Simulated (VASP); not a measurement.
# BeB2: results and run times by method

The system is a crystal of composition BeB2. A relaxation of cell and atoms at the r²SCAN level (3 atoms, 17×17×13 k mesh) finished in 14 min in VASP, with 1 MPI rank on an AMD EPYC (Zen 5).

Starting cell: 3 atoms, space group P6/mmm, edges of 2.820, 2.820 and 3.102 Å, angles of 90°, 90° and 120°, 7.12 Å³ per atom. Relaxations of cell and atoms, computed with VASP 6.6.1. Settings: no spin polarisation.
- PBEsol (plane waves to 600 eV with PAW (B, Be); 18×18×14 mesh): 2.4 min with 1 MPI rank on a virtual AMD Turin; relaxed volume 7.04 Å³/atom, no gap
- r²SCAN (plane waves to 660 eV with PAW (B, Be); 17×17×13 mesh): 14 min with 1 MPI rank on an AMD EPYC (Zen 5); relaxed volume 7.14 Å³/atom, no gap

No ratio is drawn from the two times, since the runs differ in hardware and settings. The time of r²SCAN includes a first relaxation with PBE, which took 2.0 min. A busy host probably lengthened the run of PBEsol.

Each step of the r²SCAN run was launched with `mpirun -np 1 vasp_std > vasp.out`.

Each time is the wall time of a single run on a host shared with other jobs, which makes it rough. Results belong to these settings; their convergence is not shown here.
